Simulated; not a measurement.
# CHBS: results and run times by method

CHBS (SMILES [CH+]=[B-]=S) has 4 atoms, and is taken here as neutral and with spin multiplicity 3, which need not be its ground state. A run at the CCSD(T)/def2-TZVPP level (118 basis functions) needed 44 s, on 1 thread of an AMD EPYC (Zen 3). Every run below took under a minute.

Neighbour distances: B–S 1.64 Å, B–C 1.42 Å, C–H 1.08 Å. Single points, computed with an electronic-structure code. Settings: unrestricted. Each run used 1 thread of an AMD EPYC (Zen 3).

| Method | Basis | Energy (hartree) | Correlation energy (hartree) | Dipole (D) | Wall time | Notes |
| --- | --- | --- | --- | --- | --- | --- |
| PBE0 | def2-TZVPD (129 functions) | −461.46956 | – | 2.29 | 13 s | also forces |
| CCSD(T) | def2-TZVPP (118 functions) | −461.05979 | −0.41404 | – | 44 s | 7 frozen orbitals |

No ratio is drawn from the two times, since the runs differ in settings.

The CCSD(T)/def2-TZVPP run was launched with `dft run input.yaml --threads 1 --pin off --max-ram 2610MiB --events-out events.jsonl --progress --plain --runs-dir runs`.

Times are wall-clock times, each measured once on a shared host, where other jobs can slow it. The times of the program are those of a development build of December 2026. Unless noted, its times include a search for a lower state from other starts. The results hold for the settings shown, and need not be converged.
